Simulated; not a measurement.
# Timings for Al2P: PBE, CCSD and more

Al2P has 3 atoms, and is taken here with a charge of +1 and with spin multiplicity 1. A run at the CCSD/cc-pVDZ level (54 basis functions) took 30 s, on 1 thread of an Arm Neoverse V1. Every run below took under five minutes.

Neighbour distances: Al–P 2.20 Å. Single points, computed with an electronic-structure code. Settings: unrestricted.

| Method | Basis | Energy (hartree) | Correlation energy (hartree) | Wall time | Hardware | Notes |
| --- | --- | --- | --- | --- | --- | --- |
| PBE | cc-pVTZ (102 functions) | −825.49415 | – | 28 s | 1 thread, AMD EPYC 7R13 (Zen 3) |  |
| r²SCAN | cc-pVTZ (102 functions) | −825.83010 | – | 2.7 min | 1 thread, AMD EPYC 7R13 (Zen 3) |  |
| HF | cc-pVTZ (102 functions) | −824.31771 | – | 16 s | 1 thread, AMD EPYC 7R13 (Zen 3) |  |
| B3LYP | cc-pVTZ (102 functions) | −825.96977 | – | 46 s | 1 thread, AMD EPYC 7R13 (Zen 3) |  |
| PBE0 | cc-pVTZ (102 functions) | −825.55342 | – | 36 s | 1 thread, AMD EPYC 7R13 (Zen 3) |  |
| ωB97M-V | cc-pVTZ (102 functions) | −825.86117 | – | 62 s | 1 thread, AMD EPYC 7R13 (Zen 3) |  |
| B2PLYP | cc-pVTZ (102 functions) | −825.55593 | – | 47 s | 1 thread, AMD EPYC 7R13 (Zen 3) | 15 frozen orbitals |
| RPA@PBE | cc-pVTZ (102 functions) | −824.71527 | −0.46721 | 30 s | 1 thread, AMD EPYC 7R13 (Zen 3) | 15 frozen orbitals |
| CCSD | cc-pVDZ (54 functions) | −824.48876 | −0.19902 | 30 s | 1 thread, Arm Neoverse V1 | 15 frozen orbitals; also forces |

No ratio to PBE/cc-pVTZ is drawn for the higher levels, because of different hardware or settings or searches for a lower state. ⟨S²⟩ of the unrestricted determinant reaches 1.13, against 0.00 for a pure spin state.

The CCSD/cc-pVDZ run was launched with `dft run in.yaml --threads 1 --pin off --events-out ev --progress --plain --max-ram 2393MiB`.

Each time is the wall time of a single run on a host shared with other jobs, which makes it rough. The times of the program are those of a development build of December 2026. Unless noted, its times include a search for a lower state from other starts. The results hold for the settings shown, and need not be converged.
